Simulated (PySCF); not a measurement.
# The cost of calculations on OsH4O5

OsH4O5 has 10 atoms, and is taken here as neutral and with spin multiplicity 3, which need not be its ground state. A run at the PBE0 level (122 basis functions) finished in 9.3 s in PySCF, on 4 threads of an Arm Neoverse V2, building on an earlier run.

Neighbour distances: Os–O 1.72 to 2.58 Å, O–H 0.97 Å. Single points with forces, run with PySCF 2.14.0. Settings: Os def2-SVP with ECP60, O def2-SVP, H def2-SVP (122 functions); unrestricted; density fitting; started from an earlier run. Hardware for each run: 4 threads of an Arm Neoverse V2.

| Method | Energy (hartree) | Dipole (D) | Wall time |
| --- | --- | --- | --- |
| PBE | −468.60271 | 1.85 | 7.9 s |
| revPBE | −468.90488 | 1.82 | 8.0 s |
| PBE0 | −468.48050 | 1.85 | 9.3 s |
| TPSSh | −468.88508 | 1.84 | 16 s |

No ratio to PBE is drawn for PBE0 or TPSSh, because of a start from an earlier run.

The PBE0 run was launched with `OMP_NUM_THREADS=4 python run.py`.

Each time is the wall time of a single run on a host shared with other jobs, which makes it rough. Results belong to these settings; their convergence is not shown here.
